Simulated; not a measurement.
C4H6BCl: results and run times by method

C4H6BCl (SMILES BC=CC(=C)Cl) has 12 atoms, and is taken here as neutral and with spin multiplicity 1. A run at the CCSD(T)/def2-TZVPP level (281 basis functions) finished in 5.1 min, on 4 threads of an Arm Neoverse V1.

Neighbour distances include: C–Cl 1.73 Å, C–C 1.33 to 1.45 Å, B–C 1.53 Å, C–H 1.08 to 1.09 Å. Single points, run with an electronic-structure code. Each one ran with 4 threads of an Arm Neoverse V1.

Method        Basis                       Energy (hartree)  Correlation energy (hartree)  HOMO–LUMO gap (eV)  Dipole (D)  Wall time  Notes
BLYP-D4       def2-TZVPP (281 functions)  −641.04242        –                             3.06                –           2.8 s
revPBE-D4     def2-TZVPP (281 functions)  −641.00328        –                             3.09                –           2.8 s
B97M-V        def2-TZVPP (281 functions)  −641.00830        –                             3.44                –           11 s
r²SCAN-D4     def2-TZVPP (281 functions)  −640.96425        –                             3.39                2.11        6.5 s      also forces
CAM-B3LYP-D4  def2-TZVPP (281 functions)  −641.01876        –                             7.15                –           4.3 s
HSE06-D4      def2-TZVPP (281 functions)  −640.71294        –                             4.14                –           4.3 s
PBE0-D4       def2-TZVPP (281 functions)  −640.73222        –                             4.90                –           3.9 s
PBE-QIDH      def2-TZVPP (281 functions)  −640.60850        –                             –                   –           9.0 s      10 frozen orbitals
MP2           def2-QZVPP (535 functions)  −640.18709        −0.99217                      –                   –           40 s       10 frozen orbitals
RPA@PBE       def2-TZVPP (281 functions)  −640.65712        −1.54395                      –                   –           9.0 s      10 frozen orbitals
CCSD(T)       def2-TZVPP (281 functions)  −640.19977        −1.02545                      –                   –           5.1 min    10 frozen orbitals

With matching settings and hardware, PBE-QIDH/def2-TZVPP took about 3.3 times as long as BLYP-D4/def2-TZVPP, RPA@PBE/def2-TZVPP about 3.3 times and CCSD(T)/def2-TZVPP about 110 times. No ratio to BLYP-D4/def2-TZVPP is drawn for r²SCAN-D4/def2-TZVPP or MP2/def2-QZVPP, since the runs differ in settings.

The CCSD(T)/def2-TZVPP run was launched with:
    dft run in.yaml --threads 4 --pin off --events-out ev --progress --plain --max-ram 10444MiB

Times are wall-clock times, each measured once on a host shared with other jobs, which makes it rough. The times of the program are those of a development build of December 2026. Unless noted, its times include a search for a lower state from other starts. Results belong to these settings; their convergence is not shown here.
